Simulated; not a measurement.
The cost of calculations on LaAl4

LaAl4 has 5 atoms, and is taken here as neutral and with spin multiplicity 2. A run at the PBE0-D4/def2-TZVP level (188 basis functions) needed 21 s, on 4 threads of an Arm Neoverse V1, building on an earlier run. Every run below took under a minute.

Neighbour distances: La–Al 2.92 Å, Al–Al 2.50 to 2.96 Å. Single points, run with an electronic-structure code. Settings: def2-TZVP (188 functions); unrestricted; no search from other starts; core potential; started from an earlier run. Hardware for each run: 4 threads of an Arm Neoverse V1.

Method     Energy (hartree)  Wall time
LDA        −997.02473        4.0 s
BLYP-D4    −1001.24600       10 s
r²SCAN-D4  −1001.15735       51 s
PBE0-D4    −1000.80255       21 s

No ratio to LDA is drawn for r²SCAN-D4 or PBE0-D4, because of a start from an earlier run. ⟨S²⟩ of the unrestricted determinant reaches 1.37, against 0.75 for a pure spin state.

The PBE0-D4 run was launched with:
    dft run in.yaml --threads 4 --pin off --events-out ev --progress --plain --max-ram 4787MiB

Each time is the wall time of a single run on a host shared with other jobs, which makes it rough. The program was a development build of December 2026, and later builds may differ in speed. Results belong to these settings; their convergence is not shown here.
